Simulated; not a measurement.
# CH4FGaInN: results and run times by method

CH4FGaInN has 9 atoms, and is taken here as neutral and with spin multiplicity 1. A run at the CCSD(T)/def2-TZVPP level (247 basis functions) finished in 6.1 min, on 4 threads of an Arm Neoverse V1. Every run below took under ten minutes.

Neighbour distances include: In–N 2.54 Å, In–C 2.17 Å, Ga–F 1.77 Å, Ga–C 1.99 Å. Single points, run with an electronic-structure code. Each one ran with 4 threads of an Arm Neoverse V1.

| Method | Basis | Energy (hartree) | Correlation energy (hartree) | HOMO–LUMO gap (eV) | Dipole (D) | Wall time | Notes |
| --- | --- | --- | --- | --- | --- | --- | --- |
| BLYP-D4 | def2-TZVPP (247 functions) | −2310.15518 | – | 2.09 | – | 2.9 s | core potential |
| revPBE-D4 | def2-TZVPP (247 functions) | −2310.01861 | – | 2.14 | – | 2.7 s | core potential |
| B97M-V | def2-TZVPP (247 functions) | −2309.74258 | – | 2.46 | – | 11 s | core potential |
| r²SCAN-D4 | def2-TZVPP (247 functions) | −2310.11689 | – | 2.41 | 2.02 | 6.5 s | core potential; also forces |
| HF | ANO-RCC-VTZP (257 functions) | −8014.67684 | – | – | 3.02 | 27 s | also forces |
| HSE06-D4 | def2-TZVPP (247 functions) | −2309.67965 | – | 3.28 | – | 4.8 s | core potential |
| LC-ωPBE | def2-TZVPP (247 functions) | −2309.80764 | – | 8.73 | – | 3.6 s | core potential |
| PBE0-D4 | def2-TZVPP (247 functions) | −2309.69095 | – | 4.05 | – | 5.5 s | core potential |
| B2PLYP | def2-TZVPP (247 functions) | −2309.44012 | – | – | – | 8.5 s | 16 frozen orbitals; core potential |
| MP2 | def2-QZVPP (462 functions) | −2308.25551 | −1.61149 | – | – | 35 s | 16 frozen orbitals; core potential |
| RPA@PBE | def2-TZVPP (247 functions) | −2308.22132 | −1.72242 | – | – | 9.5 s | 16 frozen orbitals; core potential |
| CCSD(T) | def2-TZVPP (247 functions) | −2307.77476 | −1.18144 | – | – | 6.1 min | 16 frozen orbitals; core potential |

On like hardware and at like settings, B2PLYP/def2-TZVPP took about 3.0 times as long as BLYP-D4/def2-TZVPP, RPA@PBE/def2-TZVPP about 3.3 times and CCSD(T)/def2-TZVPP about 130 times. No ratio to BLYP-D4/def2-TZVPP is drawn for r²SCAN-D4/def2-TZVPP or MP2/def2-QZVPP, since the runs differ in settings.

The CCSD(T)/def2-TZVPP run was launched with `dft run in.yaml --threads 4 --pin off --events-out ev --progress --plain --max-ram 10444MiB`.

Each time is the wall time of a single run on a host shared with other jobs, which makes it rough. The program was a development build of December 2026, and later builds may differ in speed. Unless noted, its times include a search for a lower state from other starts. Results belong to these settings; their convergence is not shown here.
